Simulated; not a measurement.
# The cost of calculations on CH5SSi

CH5SSi has 8 atoms, and is taken here with a charge of +1 and with spin multiplicity 1. A run at the r²SCAN-D4/def2-SVP level (75 basis functions) needed 4.2 s, on 1 thread of an AMD EPYC (Zen 3). Every run below took under ten seconds.

Neighbour distances: C–S 1.79 Å, S–H 1.34 Å, Si–H 1.49 Å, C–H 1.08 to 1.13 Å. No bond of normal length joins CH4S and SiH, which come within 2.24 Å. Single points, run with an electronic-structure code. Each run used 1 thread of an AMD EPYC (Zen 3).

| Method | Basis | Energy (hartree) | Wall time | Notes |
| --- | --- | --- | --- | --- |
| r²SCAN-D4 | def2-SVP (75 functions) | −728.07369 | 4.2 s | no search from other starts |
| HF | STO-3G (28 functions) | −718.80808 | 0.65 s |  |

No ratio is drawn from the two times, since the runs differ in settings.

The r²SCAN-D4/def2-SVP run was launched with `dft run input.yaml --threads 1 --pin off --max-ram 2610MiB --events-out events.jsonl --progress --plain --runs-dir runs`.

Each time is the wall time of a single run on a host shared with other jobs, which makes it rough. The times of the program are those of a development build of December 2026. Unless noted, its times include a search for a lower state from other starts. The results hold for the settings shown, and need not be converged.
